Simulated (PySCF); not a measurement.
What WP04 and B3LYP cost for C11H8S

C11H8S (SMILES C#Cc1ccc2ccsc2c1C) has 20 atoms, and is taken here as neutral and with spin multiplicity 1. A run at the B3LYP/def2-SVP level (212 basis functions) finished in 34 s in PySCF, on 1 thread of an Arm Neoverse N1. Every run below took under five minutes.

Neighbour distances: C–S 1.73 to 1.75 Å, C–C 1.20 to 1.50 Å, C–H 1.05 to 1.09 Å. NMR calculation, run with PySCF 2.14.0 (with in-house routines). Settings: pcSseg-1 (251 functions); density fitting; continuum solvent, dimethylsulfoxide. WP04 took 92 s on 1 thread of an Arm Neoverse N1. Result: mean C shielding 58.1 ppm, mean H shielding 26.66 ppm, HOMO–LUMO gap 4.15 eV.

The geometry is the same as above. Single point, computed with PySCF 2.14.0 (with in-house routines). Settings: def2-SVP (212 functions); density fitting; continuum solvent, dimethylsulfoxide. B3LYP took 34 s on 1 thread of an Arm Neoverse N1. Result: energy −821.71065 hartree, HOMO–LUMO gap 4.66 eV, dipole 1.25 D.

Each time is the wall time of a single run on a shared host, where other jobs can slow it. Results belong to these settings; their convergence is not shown here.
